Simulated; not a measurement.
# Ca2HfO4 at 2 levels of theory: results, times and hardware

The system is a crystal of composition Ca2HfO4. A run at the r²SCAN level (14 atoms, 4×4×8 k mesh) finished in 1.9 min, on 1 thread of an Arm Neoverse V1. Every run below took under five minutes.

Cell: 14 atoms, space group Pbam, edges of 5.746, 9.956 and 3.284 Å, angles of 90°, 13.42 Å³ per atom. Single points, computed with an electronic-structure code. Settings: a 4×4×8 k mesh; no spin polarisation. Each run used 1 thread of an Arm Neoverse V1.

| Method | Basis | Gap (eV) | Pressure (GPa) | Largest force (eV/Å) | Wall time | Notes |
| --- | --- | --- | --- | --- | --- | --- |
| PBE | PAW, 420 eV | 3.82 | – | – | 68 s | started from an earlier run; also analysis of states |
| r²SCAN | PAW, 500 eV | 4.33 | −3.6 | 0.203 | 1.9 min | also forces and stress |

No cost ratio is given, since the runs differ in settings.

The r²SCAN run was launched with `dft run input.yaml --threads 1 --pin off --max-ram 2560MiB --backend cpu --events-out ev --progress --plain --runs-dir out`.

Each time is the wall time of a single run on a shared host, where other jobs can slow it. The program was a development build of December 2026, and later builds may differ in speed. Gaps are read on the k mesh, which can miss the band edges. The results hold for the settings shown, and need not be converged.
